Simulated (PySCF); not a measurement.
# CHLuN: results and run times by method

CHLuN has 4 atoms, and is taken here with a charge of +3 and with spin multiplicity 1. A run at the ωB97X level (66 basis functions) took 2.0 s in PySCF, on 2 threads of an Arm Neoverse V2, building on an earlier run. Every run below took under ten seconds.

Neighbour distances: Lu–N 2.15 Å, C–N 1.18 Å, C–H 1.13 Å. Single points with forces, computed with PySCF 2.14.0. Settings: Lu lcecp-1-SVP with ECP60, N def2-SVP, C def2-SVP, H def2-SVP (66 functions); density fitting; 14 f electrons in the core, outside the multiplicity; started from an earlier run. Each one ran with 2 threads of an Arm Neoverse V2.
- PBE: 1.6 s; energy −131.88140 hartree, HOMO–LUMO gap 5.05 eV
- revPBE: 1.7 s; energy −132.00685 hartree, HOMO–LUMO gap 4.99 eV
- r²SCAN: 2.3 s; energy −131.96085 hartree, HOMO–LUMO gap 5.88 eV
- ωB97X: 2.0 s; energy −131.98029 hartree, HOMO–LUMO gap 12.21 eV

No ratio to PBE is drawn for r²SCAN or ωB97X, because of a start from an earlier run.

The ωB97X run was launched with `OMP_NUM_THREADS=2 python run.py`.

Each time is the wall time of a single run on a shared host, where other jobs can slow it. Results belong to these settings; their convergence is not shown here.
